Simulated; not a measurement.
# What PBE and PBE0 cost for Si5H4

Si5H4 has 9 atoms, and is taken here with a charge of −1 and with spin multiplicity 2. A run at the PBE0-D4/def2-TZVPD level (251 basis functions) finished in 15 s, on 4 threads of an Arm Neoverse V2.

Neighbour distances: Si–Si 2.29 to 2.60 Å, Si–H 1.51 to 1.55 Å. Single points, run with an electronic-structure code. Settings: def2-TZVPD (251 functions); unrestricted; no search from other starts. Each run used 4 threads of an Arm Neoverse V2.

| Method | Energy (hartree) | Wall time | Notes |
| --- | --- | --- | --- |
| PBE-D4 | −1449.18285 | 6.5 s | started from an earlier run |
| PBE0-D4 | −1449.30528 | 15 s |  |
| r²SCAN0-D4 | −1449.74468 | 23 s | started from an earlier run |

No ratio to PBE-D4 is drawn for PBE0-D4 or r²SCAN0-D4, because of different settings or a start from an earlier run. The highest filled level lies above zero in at least one run, where the extra charge is then held only by the finite basis.

The PBE0-D4 run was launched with `dft run in.yaml --threads 4 --pin off --events-out ev --progress --plain --max-ram 4787MiB`.

Times are wall-clock times, each measured once on a shared host, where other jobs can slow it. The times of the program are those of a development build of December 2026. Results belong to these settings; their convergence is not shown here.
